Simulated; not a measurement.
Timings for C2H3AuO2: PBE, PBE0 and more

C2H3AuO2 has 8 atoms, and is taken here as neutral and with spin multiplicity 3, which need not be its ground state. A run at the PBE0-D4/def2-TZVP level (182 basis functions) needed 14 s, on 4 threads of an Arm Neoverse V1. Every run below took under a minute.

Neighbour distances: Au–O 1.93 Å, Au–C 1.87 Å, C–O 1.14 to 1.40 Å, C–H 1.11 Å. Single points, run with an electronic-structure code. Settings: def2-TZVP (182 functions); unrestricted; no search from other starts; core potential. Each run used 4 threads of an Arm Neoverse V1.

Method     Energy (hartree)  Wall time  Notes
PBE-D4     −363.96492        7.5 s      started from an earlier run
r²SCAN-D4  −364.11274        18 s       started from an earlier run
PBE0-D4    −363.90490        14 s

No ratio to PBE-D4 is drawn for r²SCAN-D4 or PBE0-D4, because of different settings or a start from an earlier run.

The PBE0-D4 run was launched with:
    dft run in.yaml --threads 4 --pin off --events-out ev --progress --plain --max-ram 3916MiB

Each time is the wall time of a single run on a shared host, where other jobs can slow it. The program was a development build of December 2026, and later builds may differ in speed. Results belong to these settings; their convergence is not shown here.
